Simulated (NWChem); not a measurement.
Timings for C2H3FNSi: HF and B3LYP

C2H3FNSi (SMILES C#C[Si-](N)F) has 8 atoms, and is taken here with a charge of −1 and with spin multiplicity 1. A run at the B3LYP/6-31G* level (85 basis functions) took 37 s in NWChem, on 1 thread of an Intel Xeon Platinum 8488C (Sapphire Rapids).

Neighbour distances include: Si–F 1.76 Å, Si–N 1.78 Å, Si–C 1.88 Å, C–C 1.21 Å. Single points with forces, computed with NWChem 7.3.0. Each run used 1 thread of an Intel Xeon Platinum 8488C (Sapphire Rapids).

Method  Basis                  Energy (hartree)  HOMO–LUMO gap (eV)  Wall time  Notes
HF      3-21G (55 functions)   −517.52261        –                   3.6 s
B3LYP   6-31G* (85 functions)  −522.11259        5.02                37 s       Cartesian functions

No ratio is drawn from the two times, since the runs differ in settings. The highest filled level lies above zero in at least one run, where the extra charge is then held only by the finite basis.

The B3LYP/6-31G* run was launched with:
    nwchem run.nw > run.out

Each time is the wall time of a single run on a host shared with other jobs, which makes it rough. The results hold for the settings shown, and need not be converged.
